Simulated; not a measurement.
# CH4AlNSi: results and run times by method

CH4AlNSi has 8 atoms, and is taken here as neutral and with spin multiplicity 1. A run at the B3LYP-D4/def2-TZVPP level (202 basis functions) took 5.5 s, on 2 threads of an Arm Neoverse V1. Every run below took under a minute.

Neighbour distances include: Al–N 1.75 Å, Si–C 1.84 Å, Al–C 1.84 Å, Si–H 1.49 Å. Single points, computed with an electronic-structure code. Settings: def2-TZVPP (202 functions). Each one ran with 2 threads of an Arm Neoverse V1.

| Method | Energy (hartree) | HOMO–LUMO gap (eV) | Wall time |
| --- | --- | --- | --- |
| PBE-D4 | −626.63920 | – | 7.5 s |
| r²SCAN-D4 | −626.92091 | – | 15 s |
| B3LYP-D4 | −627.08602 | – | 5.5 s |
| PBE0-D4 | −626.66826 | 1.82 | 6.5 s |
| ωB97M-V | −626.92936 | – | 33 s |

With matching settings and hardware, r²SCAN-D4 took about 2.0 times as long as PBE-D4, and ωB97M-V about 4.3 times.

The B3LYP-D4 run was launched with `dft run in.yaml --threads 2 --pin off --events-out ev --progress --plain --max-ram 4352MiB`.

Each time is the wall time of a single run on a host shared with other jobs, which makes it rough. The times of the program are those of a development build of December 2026. Unless noted, its times include a search for a lower state from other starts. The results hold for the settings shown, and need not be converged.
